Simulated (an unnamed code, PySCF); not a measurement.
# The cost of calculations on C2H6Si

C2H6Si (SMILES C[CH][SiH2+]) has 9 atoms, and is taken here with a charge of +1 and with spin multiplicity 2. A run at the CCSD(T)/def2-SVP level (76 basis functions) finished in 18 s in the unnamed code, on 1 thread of an Intel Xeon at 2.5 GHz (Skylake/Cascade Lake).

Neighbour distances: Si–C 1.81 Å, C–C 1.47 Å, Si–H 1.47 to 1.48 Å, C–H 1.10 to 1.11 Å. Single points, computed with the unnamed code. Settings: unrestricted. Hardware for each run: 1 thread of an Intel Xeon at 2.5 GHz (Skylake/Cascade Lake).

| Method | Basis | Energy (hartree) | Correlation energy (hartree) | Wall time | Notes |
| --- | --- | --- | --- | --- | --- |
| MP2 | def2-TZVPP (188 functions) | −368.29961 | −0.41597 | 17 s | 7 frozen orbitals |
| CCSD(T) | def2-SVP (76 functions) | −368.09332 | −0.40005 | 18 s | 7 frozen orbitals |

No cost ratio is given, since the runs differ in settings.

Another geometry was used too. Neighbour distances: Si–C 1.80 Å, C–C 1.46 Å, Si–H 1.48 Å, C–H 1.10 to 1.11 Å. Single point, run with PySCF 2.14.0 (with in-house routines). Settings: def2-TZVP (135 functions); unrestricted; density fitting; PBE0-D3(BJ). Result: energy −368.77366 hartree.

Another geometry was used too. Neighbour distances: Si–C 1.83 Å, C–C 1.46 Å, Si–H 1.45 Å, C–H 1.09 to 1.10 Å. Single point, computed with the unnamed code. Settings: def2-SVP (76 functions); unrestricted; no search from other starts. r²SCAN-D4 took 4.8 s on 1 thread of an Intel Xeon at 2.5 GHz (Skylake/Cascade Lake). Result: energy −368.72624 hartree.

The CCSD(T)/def2-SVP run was launched with `dft run input.yaml --threads 1 --pin off --max-ram 2610MiB --events-out events.jsonl --progress --plain --runs-dir runs`.

Each time is the wall time of a single run on a host shared with other jobs, which makes it rough. The unnamed code was a development build of December 2026, and later builds may differ in speed. Unless noted, its times include a search for a lower state from other starts. The results hold for the settings shown, and need not be converged.
